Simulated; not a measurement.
# How long does PBE0 take for GeH2O3?

GeH2O3 has 6 atoms, and is taken here with a charge of +1 and with spin multiplicity 2. A run at the PBE0-D4/def2-TZVP level (153 basis functions) took 3.6 s, on 4 threads of an Arm Neoverse V2, building on an earlier run. Every run below took under ten seconds.

Neighbour distances: Ge–O 1.77 to 1.80 Å, O–O 1.61 Å, Ge–H 1.53 Å, O–H 0.98 Å. Single points, computed with an electronic-structure code. Settings: def2-TZVP (153 functions); unrestricted; no search from other starts; started from an earlier run. Each one ran with 4 threads of an Arm Neoverse V2.

| Method | Energy (hartree) | Wall time |
| --- | --- | --- |
| PBE-D4 | −2303.00552 | 2.0 s |
| r²SCAN-D4 | −2303.41839 | 4.5 s |
| PBE0-D4 | −2303.02261 | 3.6 s |

No ratio to PBE-D4 is drawn for r²SCAN-D4 or PBE0-D4, because of a start from an earlier run.

The PBE0-D4 run was launched with `dft run in.yaml --threads 4 --pin off --events-out ev --progress --plain --max-ram 3916MiB`.

Times are wall-clock times, each measured once on a shared host, where other jobs can slow it. The times of the program are those of a development build of December 2026. The results hold for the settings shown, and need not be converged.
